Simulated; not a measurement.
What LDA and CCSD(T) cost for C7H10F3GaO2

C7H10F3GaO2 (SMILES CC1=CC(C(F)(F)F)=[O+][Ga-]([CH3])([CH3])[O]1) has 23 atoms, and is taken here as neutral and with spin multiplicity 1. A run at the CCSD(T)/def2-TZVPP level (560 basis functions) took 86 s, on one NVIDIA H100 GPU and 11 threads of an AMD EPYC 7R13 (Zen 3).

Neighbour distances include: Ga–O 1.97 to 1.98 Å, Ga–C 1.96 Å, C–F 1.33 Å, C–O 1.26 Å. Single points, computed with an electronic-structure code. Hardware for each run: one NVIDIA H100 GPU and 11 threads of an AMD EPYC 7R13 (Zen 3).

Method        Basis                        Energy (hartree)  Correlation energy (hartree)  HOMO–LUMO gap (eV)  Dipole (D)  Wall time  Notes
LDA           def2-TZVPP (560 functions)   −2639.48961       –                             2.87                –           1.9 s
revPBE-D4     def2-TZVPP (560 functions)   −2647.67240       –                             2.98                –           1.9 s
B97M-V        def2-TZVPP (560 functions)   −2647.47868       –                             3.42                –           2.7 s
r²SCAN-D4     def2-TZVPP (560 functions)   −2647.63440       –                             3.27                3.15        2.4 s      also forces
HF            def2-mTZVPP (339 functions)  −2642.53384       –                             –                   3.73        4.3 s      also forces
CAM-B3LYP-D4  def2-TZVPP (560 functions)   −2647.86050       –                             7.29                –           2.4 s
HSE06-D4      def2-TZVPP (560 functions)   −2646.94331       –                             4.15                –           2.2 s
PBE0-D4       def2-TZVPP (560 functions)   −2646.97916       –                             4.93                –           1.9 s
PBE-QIDH      def2-TZVPP (560 functions)   −2646.52625       –                             –                   –           3.2 s      21 frozen orbitals
MP2           def2-QZVPP (1073 functions)  −2645.65295       −3.00929                      –                   –           8.0 s      21 frozen orbitals
RPA@PBE       def2-TZVPP (560 functions)   −2646.40347       −4.00485                      –                   –           3.5 s      21 frozen orbitals
CCSD(T)       def2-TZVPP (560 functions)   −2645.29988       −2.72714                      –                   –           86 s       21 frozen orbitals

No ratio to LDA/def2-TZVPP is drawn for the higher levels, because of different settings or a GPU on a shared host.

The CCSD(T)/def2-TZVPP run was launched with:
    dft run in.yaml --threads 11 --pin off --events-out ev --progress --plain --max-ram 120832MiB --backend cuda --devices 0, --max-vram 75GiB

Each time is the wall time of a single run on a host shared with other jobs, which makes it rough. The times of the program are those of a development build of December 2026. Unless noted, its times include a search for a lower state from other starts. The results hold for the settings shown, and need not be converged.
